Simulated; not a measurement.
CH5BeFSi: results and run times by method

CH5BeFSi has 9 atoms, and is taken here as neutral and with spin multiplicity 1. A run at the r²SCAN-D4/def2-SVP level (80 basis functions) finished in 2.5 s, on 1 thread of an Arm Neoverse V1. Every run below took under ten seconds.

Neighbour distances include: Si–F 1.60 Å, Si–C 1.77 Å, Be–Si 2.56 Å, Be–C 1.99 Å. Single points, run with an electronic-structure code. Hardware for each run: 1 thread of an Arm Neoverse V1.

Method     Basis                    Energy (hartree)  Wall time  Notes
r²SCAN-D4  def2-SVP (80 functions)  −444.83233        2.5 s      no search from other starts
HF         STO-3G (29 functions)    −438.31582        0.16 s

No ratio is drawn from the two times, since the runs differ in settings.

The r²SCAN-D4/def2-SVP run was launched with:
    dft run input.yaml --threads 1 --pin off --max-ram 2610MiB --events-out events.jsonl --progress --plain --runs-dir runs

Times are wall-clock times, each measured once on a host shared with other jobs, which makes it rough. The times of the program are those of a development build of December 2026. Unless noted, its times include a search for a lower state from other starts. Results belong to these settings; their convergence is not shown here.
